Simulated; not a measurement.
# Timings for LuAuGa: PBE and r²SCAN

The system is a periodic cell of composition LuAuGa. A run at the r²SCAN level (24 atoms, 3×3×3 k mesh) took 47 s, on 8 threads of an Arm Neoverse V2. Every run below took under a minute.

Cell: 24 atoms, space group C2/m, edges of 8.272, 8.272 and 8.975 Å, angles of 104.9°, 106.2° and 114.7°, 20.16 Å³ per atom. Single point with forces, stress and fields on a grid, run with an electronic-structure code. Settings: plane waves to 420 eV with PAW; a 3×3×3 k mesh; no spin polarisation. PBE took 26 s on 8 threads of an Arm Neoverse V2. Result: no gap, pressure 0.0 GPa, largest force 0.058 eV/Å.

Another cell: 24 atoms, space group C2/m, edges of 8.211, 8.211 and 8.886 Å, angles of 104.7°, 106.2° and 115°, 19.63 Å³ per atom. Single point with forces, stress and fields on a grid, run with an electronic-structure code. Settings: plane waves to 500 eV with PAW; a 3×3×3 k mesh; no spin polarisation. r²SCAN took 47 s on 8 threads of an Arm Neoverse V2. Result: no gap, pressure 0.0 GPa, largest force 0.066 eV/Å.

The r²SCAN run was launched with `dft run input.yaml --threads 8 --pin off --max-ram 14336MiB --backend cpu --events-out ev --progress --plain --runs-dir out`.

Times are wall-clock times, each measured once on a host shared with other jobs, which makes it rough. The program was a development build of December 2026, and later builds may differ in speed. Results belong to these settings; their convergence is not shown here.
